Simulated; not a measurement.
# How long does r²SCAN take for InGeH5OF?

InGeH5OF (SMILES [F][GeH2][OH+][InH2]) has 9 atoms, and is taken here with a charge of +1 and with spin multiplicity 1. A run at the r²SCAN-D4/def2-SVP level (111 basis functions) needed 3.3 s, on 2 threads of an AMD EPYC 7R43 (Zen 3). Every run below took under ten seconds.

Neighbour distances include: In–O 2.28 Å, Ge–F 1.72 Å, Ge–O 1.88 Å, In–H 1.70 Å. Single points, run with an electronic-structure code. Hardware for each run: 2 threads of an AMD EPYC 7R43 (Zen 3).

| Method | Basis | Energy (hartree) | HOMO–LUMO gap (eV) | Wall time | Notes |
| --- | --- | --- | --- | --- | --- |
| r²SCAN-D4 | def2-SVP (111 functions) | −2444.58108 | 6.10 | 3.3 s | no search from other starts; core potential |
| HF | STO-3G (60 functions) | −7909.34810 | – | 1.1 s |  |

No ratio is drawn from the two times, since the runs differ in settings.

The r²SCAN-D4/def2-SVP run was launched with `dft run input.yaml --threads 2 --pin off --max-ram 4350MiB --events-out events.jsonl --progress --plain --runs-dir runs`.

Times are wall-clock times, each measured once on a shared host, where other jobs can slow it. The program was a development build of December 2026, and later builds may differ in speed. Unless noted, its times include a search for a lower state from other starts. The results hold for the settings shown, and need not be converged.
